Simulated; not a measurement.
# What PBE and r²SCAN cost for PbSiO3

The system is a periodic cell of composition PbSiO3. A run at the r²SCAN level (60 atoms, 2×3×2 k mesh) took 86 s, on 4 threads of an Intel Xeon Platinum 8488C (Sapphire Rapids). Every run below took under five minutes.

Cell: 60 atoms, space group P2/c, edges of 11.230, 7.080 and 12.951 Å, angles of 90°, 119.6° and 90°, 14.93 Å³ per atom. Single points with forces, stress, populations and field gradients, run with an electronic-structure code. Settings: a 2×3×2 k mesh; no spin polarisation. Each run used 4 threads of an Intel Xeon Platinum 8488C (Sapphire Rapids).

| Method | Basis | Gap (eV) | Pressure (GPa) | Largest force (eV/Å) | Wall time |
| --- | --- | --- | --- | --- | --- |
| PBE | PAW, 420 eV | 3.38 | 2.4 | 0.017 | 46 s |
| r²SCAN | PAW, 500 eV | 3.74 | −2.1 | 0.427 | 86 s |

No ratio is drawn from the two times, since the runs differ in settings.

The r²SCAN run was launched with `dft run input.yaml --threads 4 --pin off --max-ram 8192MiB --backend cpu --events-out ev --progress --plain --runs-dir out`.

Times are wall-clock times, each measured once on a shared host, where other jobs can slow it. The times of the program are those of a development build of December 2026. Gaps are read on the k mesh, which can miss the band edges. The results hold for the settings shown, and need not be converged.
